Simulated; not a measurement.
# How long does HSE06 take for Zr24MnSe50?

The system is a slab of composition Zr24MnSe50. A run at the HSE06 level (75 atoms, 1×1×1 k mesh) finished in 6.4 min, on one NVIDIA H100 GPU and 11 threads of an AMD EPYC 7R13 (Zen 3). Every run below took under ten minutes.

Cell: 75 atoms, edges of 18.695, 18.695 and 18.000 Å, angles of 90°, 90° and 120°. Single point with forces, populations and analysis of states, run with an electronic-structure code. Settings: plane waves to 420 eV with PAW; a 1×1×1 k mesh; spin-polarised. HSE06 took 6.4 min on one NVIDIA H100 GPU and 11 threads of an AMD EPYC 7R13 (Zen 3). Result: largest force 0.372 eV/Å.

At one k point in this cell, the results of HSE06 may be off.

Starting cell: 75 atoms, edges of 18.695, 18.695 and 18.000 Å, angles of 90°, 90° and 120°. Its atoms' positions may differ from those above. Relaxation of the atoms, computed with an electronic-structure code. Further output: populations and fields on a grid. Settings: plane waves to 420 eV with PAW; a 1×1×1 k mesh; spin-polarised. PBEsol took 53 s on one NVIDIA H100 GPU and 11 threads of an AMD EPYC 7R13 (Zen 3). Result: gap 0.37 eV, net moment 3.00 μB.

The HSE06 run was launched with `dft run in.yaml --threads 11 --pin off --max-ram 154850MiB --runs-dir r --events-out ev --progress --plain --backend cuda --devices 0, --max-vram 75GiB`.

Times are wall-clock times, each measured once on a host shared with other jobs, which makes it rough. Other jobs may have used the GPU too. The times of the program are those of a development build of December 2026. With spin, its times can include a search for a lower state. Gaps lie between the cell's highest filled and lowest empty level on the k mesh. The results hold for the settings shown, and need not be converged.
